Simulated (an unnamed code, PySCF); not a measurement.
# Timings for C3H8O2Si: PBE, CCSD(T) and more

C3H8O2Si (SMILES C=C(C)[SiH](O)O) has 14 atoms, and is taken here as neutral and with spin multiplicity 1.

Neighbour distances include: Si–O 1.66 to 1.67 Å, Si–C 1.86 Å, C–C 1.34 to 1.50 Å, Si–H 1.50 Å. NMR calculations, run with PySCF 2.14.0 (with in-house routines). Settings: pcSseg-1 (149 functions); density fitting. Each one ran with 1 thread of an Intel Xeon Platinum 8259CL (Cascade Lake).

| Method | Mean C shielding (ppm) | Mean H shielding (ppm) | HOMO–LUMO gap (eV) | Wall time |
| --- | --- | --- | --- | --- |
| KT3 | 86.7 | 28.15 | 5.27 | 35 s |
| PBE | 76.8 | 27.92 | 5.23 | 41 s |
| B3LYP | 75.1 | 28.17 | 6.90 | 18 s |
| BHandHLYP | 79.7 | 28.24 | 9.39 | 16 s |
| PBE0 | 80.5 | 28.00 | 7.35 | 17 s |

At the same numerical settings on the same kind of machine, PBE0 took about 0.42 times as long as PBE. A ratio under one can come from fewer iterations or a quieter host.

Another geometry was used too. Neighbour distances include: Si–O 1.66 to 1.67 Å, Si–C 1.87 Å, C–C 1.34 to 1.50 Å, Si–H 1.49 Å. Single points, computed with the unnamed code. Hardware for each run: 2 threads of an Intel Xeon at 2.7 GHz.

| Method | Basis | Energy (hartree) | Correlation energy (hartree) | Notes |
| --- | --- | --- | --- | --- |
| MP2 | def2-TZVPP (309 functions) | −558.24260 | −1.10219 | 10 frozen orbitals |
| CCSD(T) | def2-SVP (128 functions) | −557.66604 | −0.96050 | 10 frozen orbitals |

Another geometry was used too. Neighbour distances include: Si–O 1.63 Å, Si–C 1.89 Å, C–C 1.33 to 1.50 Å, Si–H 1.46 Å. Single point, run with the unnamed code. Settings: def2-SVP (128 functions); no search from other starts. r²SCAN-D4 result: energy −558.67507 hartree.

The CCSD(T)/def2-SVP run was launched with `dft run input.yaml --threads 2 --pin off --max-ram 4350MiB --events-out events.jsonl --progress --plain --runs-dir runs`.

Each time is the wall time of a single run on a host shared with other jobs, which makes it rough. The unnamed code was a development build of December 2026. Results belong to these settings; their convergence is not shown here.
